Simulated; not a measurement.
# Timings for C2H6BClO: ωB97 and r²SCANh

C2H6BClO has 11 atoms, and is taken here with a charge of −1 and with spin multiplicity 2. A run at the r²SCANh/aug-pcseg-2 level (372 basis functions) took 80 s, on 4 threads of an Arm Neoverse V2. Every run below took under ten minutes.

Neighbour distances include: B–Cl 1.78 Å, C–O 1.41 Å, B–O 1.34 Å, B–C 1.56 Å. Single point with forces, run with an electronic-structure code. Settings: aug-pcseg-2 (372 functions); unrestricted. r²SCANh took 80 s on 4 threads of an Arm Neoverse V2. Result: energy −640.12757 hartree.

Another geometry was used too. Neighbour distances include: B–Cl 2.24 Å, C–O 1.16 Å, B–O 1.35 Å, B–C 1.40 Å. No bond of normal length joins C2H5BClO and H, which come within 1.49 Å. The geometry need not be a minimum. Single point with forces, run with an electronic-structure code. Settings: aug-pcseg-2 (372 functions); unrestricted. ωB97 took 7.7 min on 4 threads of an Arm Neoverse V2. Result: energy −640.02783 hartree.

The r²SCANh run was launched with `dft run in.yaml --threads 4 --pin off --events-out ev --progress --plain --max-ram 10444MiB`.

Each time is the wall time of a single run on a host shared with other jobs, which makes it rough. The times of the program are those of a development build of December 2026. Unless noted, its times include a search for a lower state from other starts. Results belong to these settings; their convergence is not shown here.
